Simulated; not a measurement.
# What HF and r²SCAN cost for CuSiHOF2

CuSiHOF2 (SMILES O[Si+](F)[Cu-][F]) has 6 atoms, and is taken here as neutral and with spin multiplicity 1. A run at the r²SCAN-D4/def2-SVP level (96 basis functions) needed 3.6 s, on 1 thread of an Arm Neoverse V1. Every run below took under ten seconds.

Neighbour distances include: Cu–Si 2.21 Å, Cu–F 1.73 Å, Si–F 1.64 Å, Si–O 1.60 Å. Single points, run with an electronic-structure code. Each one ran with 1 thread of an Arm Neoverse V1.

| Method | Basis | Energy (hartree) | Wall time | Notes |
| --- | --- | --- | --- | --- |
| r²SCAN-D4 | def2-SVP (96 functions) | −2204.94225 | 3.6 s | no search from other starts |
| HF | STO-3G (43 functions) | −2176.36716 | 2.9 s |  |

No ratio is drawn from the two times, since the runs differ in settings.

The r²SCAN-D4/def2-SVP run was launched with `dft run input.yaml --threads 1 --pin off --max-ram 2610MiB --events-out events.jsonl --progress --plain --runs-dir runs`.

Times are wall-clock times, each measured once on a shared host, where other jobs can slow it. The program was a development build of December 2026, and later builds may differ in speed. Unless noted, its times include a search for a lower state from other starts. The results hold for the settings shown, and need not be converged.
